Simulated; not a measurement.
# C3H7ClSi: results and run times by method

C3H7ClSi (SMILES C=C([SiH3])CCl) has 12 atoms, and is taken here as neutral and with spin multiplicity 1. A run at the CCSD(T)/def2-TZVPP level (275 basis functions) finished in 4.0 min, on 4 threads of an AMD EPYC 7R43 (Zen 3).

Neighbour distances include: C–Cl 1.79 Å, Si–C 1.88 Å, C–C 1.33 to 1.49 Å, Si–H 1.48 to 1.49 Å. Single points, computed with an electronic-structure code. Each one ran with 4 threads of an AMD EPYC 7R43 (Zen 3).

| Method | Basis | Energy (hartree) | Correlation energy (hartree) | HOMO–LUMO gap (eV) | Dipole (D) | Wall time | Notes |
| --- | --- | --- | --- | --- | --- | --- | --- |
| PBE-D4 | def2-TZVPP (275 functions) | −867.76423 | – | 5.09 | 1.89 | 3.5 s | also forces |
| r²SCAN-D4 | def2-TZVPP (275 functions) | −868.13057 | – | 5.51 | 2.01 | 6.0 s | also forces |
| PBE0-D4 | def2-TZVPP (275 functions) | −867.84744 | – | 7.24 | – | 4.3 s |  |
| ωB97M-V | def2-TZVPP (275 functions) | −868.15079 | – | 11.56 | 1.99 | 13 s | also forces |
| ωB97X-V | def2-TZVPP (275 functions) | −868.11464 | – | 11.80 | – | 9.0 s |  |
| B2PLYP | def2-TZVPP (275 functions) | −867.89760 | – | – | – | 8.0 s | 13 frozen orbitals |
| MP2 | def2-QZVPP (521 functions) | −867.05286 | −0.87250 | – | – | 48 s | 13 frozen orbitals |
| CCSD(T) | def2-TZVPP (275 functions) | −867.06420 | −0.91088 | – | – | 4.0 min | 13 frozen orbitals |

At the same numerical settings on the same kind of machine, r²SCAN-D4/def2-TZVPP took about 1.7 times as long as PBE-D4/def2-TZVPP, and ωB97M-V/def2-TZVPP about 3.8 times. No ratio to PBE-D4/def2-TZVPP is drawn for the other higher levels, since the runs differ in settings.

The CCSD(T)/def2-TZVPP run was launched with `dft run in.yaml --threads 4 --pin off --events-out ev --progress --plain --max-ram 10444MiB`.

Each time is the wall time of a single run on a shared host, where other jobs can slow it. The program was a development build of December 2026, and later builds may differ in speed. Unless noted, its times include a search for a lower state from other starts. Results belong to these settings; their convergence is not shown here.
